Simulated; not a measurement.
# The cost of calculations on CH3F3GeS

CH3F3GeS (SMILES C[S][Ge]([F])([F])[F]) has 9 atoms, and is taken here as neutral and with spin multiplicity 1. A run at the CCSD(T)/def2-TZVPP level (256 basis functions) finished in 5.2 min, on 4 threads of an Arm Neoverse V2. Every run below took under ten minutes.

Neighbour distances: Ge–S 2.16 Å, Ge–F 1.71 Å, C–S 1.82 Å, C–H 1.09 Å. Single points, computed with an electronic-structure code. Each one ran with 4 threads of an Arm Neoverse V2.

| Method | Basis | Energy (hartree) | Correlation energy (hartree) | HOMO–LUMO gap (eV) | Dipole (D) | Wall time | Notes |
| --- | --- | --- | --- | --- | --- | --- | --- |
| BLYP-D4 | def2-TZVPP (256 functions) | −2814.97850 | – | 4.49 | – | 2.2 s |  |
| revPBE-D4 | def2-TZVPP (256 functions) | −2814.61935 | – | 4.69 | – | 2.0 s |  |
| B97M-V | def2-TZVPP (256 functions) | −2814.35591 | – | 5.30 | – | 10 s |  |
| r²SCAN-D4 | def2-TZVPP (256 functions) | −2814.77566 | – | 5.20 | 3.46 | 5.5 s | also forces |
| BHLYP-D4 | def2-TZVPP (256 functions) | −2814.80576 | – | 9.15 | – | 3.6 s |  |
| HSE06-D4 | def2-TZVPP (256 functions) | −2814.20276 | – | 6.17 | – | 3.9 s |  |
| PBE0-D4 | def2-TZVPP (256 functions) | −2814.22387 | – | 6.95 | – | 3.5 s |  |
| PBE-QIDH | def2-TZVPP (256 functions) | −2813.77072 | – | – | – | 6.0 s | 18 frozen orbitals |
| MP2 | def2-QZVPP (477 functions) | −2812.92186 | −1.70364 | – | – | 23 s | 18 frozen orbitals |
| RPA@PBE | def2-TZVPP (256 functions) | −2813.10274 | −2.05234 | – | – | 5.5 s | 18 frozen orbitals |
| CCSD(T) | def2-TZVPP (256 functions) | −2812.55573 | −1.40756 | – | – | 5.2 min | 18 frozen orbitals |

At the same numerical settings on the same kind of machine, PBE-QIDH/def2-TZVPP took about 2.7 times as long as BLYP-D4/def2-TZVPP, RPA@PBE/def2-TZVPP about 2.5 times and CCSD(T)/def2-TZVPP about 140 times. No ratio to BLYP-D4/def2-TZVPP is drawn for r²SCAN-D4/def2-TZVPP or MP2/def2-QZVPP, since the runs differ in settings.

The CCSD(T)/def2-TZVPP run was launched with `dft run in.yaml --threads 4 --pin off --events-out ev --progress --plain --max-ram 11315MiB`.

Times are wall-clock times, each measured once on a host shared with other jobs, which makes it rough. The times of the program are those of a development build of December 2026. Unless noted, its times include a search for a lower state from other starts. The results hold for the settings shown, and need not be converged.
